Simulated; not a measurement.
# What PBE and B3LYP cost for CHClInNO

CHClInNO has 6 atoms, and is taken here with a charge of +1 and with spin multiplicity 2. A run at the B3LYP/def2-SVP level (91 basis functions) needed 6.9 s, on 1 thread of an Intel Xeon 6975P-C (Granite Rapids).

Neighbour distances include: In–Cl 2.27 Å, In–N 2.31 Å, C–O 1.16 Å, C–N 1.23 Å. Single points, computed with an electronic-structure code. Settings: def2-SVP (91 functions); unrestricted; core potential. Each one ran with 1 thread of an Intel Xeon 6975P-C (Granite Rapids).

| Method | Energy (hartree) | Wall time |
| --- | --- | --- |
| PBE | −818.08095 | 8.7 s |
| B3LYP | −818.52130 | 6.9 s |

No cost ratio is given, because of searches for a lower state.

The B3LYP run was launched with `dft run molecule.yaml --threads 1 --pin off --max-ram 3480MiB --events-out events.jsonl --progress --plain --runs-dir runs`.

Each time is the wall time of a single run on a host shared with other jobs, which makes it rough. The times of the program are those of a development build of December 2026. Unless noted, its times include a search for a lower state from other starts. Results belong to these settings; their convergence is not shown here.
